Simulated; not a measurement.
# What r²SCANh and ωB97X cost for CH4FSeSi

CH4FSeSi has 8 atoms, and is taken here with a charge of +1 and with spin multiplicity 1. A run at the ωB97X/def2-SVP level (98 basis functions) finished in 13 s, on 2 threads of an AMD EPYC 7R13 (Zen 3). Every run below took under a minute.

Neighbour distances include: Si–Se 2.28 Å, Si–F 1.61 Å, Si–C 1.87 Å, Se–H 1.47 Å. Single point with forces, computed with an electronic-structure code. Settings: 6-31G* (86 functions); no search from other starts. r²SCANh-D4 took 2.1 s on 2 threads of an AMD EPYC 7R13 (Zen 3). Result: energy −2830.72127 hartree.

A busy host probably lengthened the run of r²SCANh-D4.

Another geometry was used too. Neighbour distances: Si–Se 2.41 Å, Si–F 1.89 Å, Si–C 1.75 Å, C–H 0.71 to 1.31 Å. No bond of normal length joins CH3FSeSi and H, which come within 1.94 Å. The geometry need not be a minimum. Single point with forces, run with an electronic-structure code. Settings: def2-SVP (98 functions); density fitting. ωB97X took 13 s on 2 threads of an AMD EPYC 7R13 (Zen 3). Result: energy −2830.25086 hartree.

A busy host probably lengthened the run of ωB97X.

The ωB97X/def2-SVP run was launched with `dft run in.yaml --threads 2 --pin off --events-out ev --progress --plain --max-ram 22528MiB --backend cpu`.

Each time is the wall time of a single run on a host shared with other jobs, which makes it rough. The program was a development build of December 2026, and later builds may differ in speed. Unless noted, its times include a search for a lower state from other starts. Results belong to these settings; their convergence is not shown here.
